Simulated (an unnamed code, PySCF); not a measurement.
# C3H6BrF: results and run times by method

C3H6BrF has 11 atoms, and is taken here with a charge of −1 and with spin multiplicity 2. A run at the PBE-QIDH/def2-mTZVP level (130 basis functions) needed 13 s in the unnamed code, on 4 threads of an AMD EPYC 9R45 (Zen 5).

Neighbour distances: C–Br 1.94 Å, C–F 1.39 Å, C–C 1.51 to 1.52 Å, C–H 1.10 Å. Single point, run with PySCF 2.14.0 (with in-house routines). Settings: ma-def2-TZVP (228 functions); unrestricted; density fitting; ωB97X-D3(BJ). Result: energy −2791.97391 hartree.

The highest filled level lies above zero in at least one run, where the extra charge is then held only by the finite basis.

Another geometry was used too. Neighbour distances: C–Br 1.94 Å, C–F 1.39 Å, C–C 1.51 Å, C–H 1.09 Å. Single point with forces, run with the unnamed code. Settings: def2-mTZVP (130 functions); unrestricted. PBE-QIDH (13 frozen orbitals) took 13 s on 4 threads of an AMD EPYC 9R45 (Zen 5). Result: energy −2790.97643 hartree.

The PBE-QIDH/def2-mTZVP run was launched with `dft run in.yaml --threads 4 --pin off --events-out ev --progress --plain --max-ram 10444MiB`.

Each time is the wall time of a single run on a shared host, where other jobs can slow it. The unnamed code was a development build of December 2026, and later builds may differ in speed. Unless noted, its times include a search for a lower state from other starts. The results hold for the settings shown, and need not be converged.
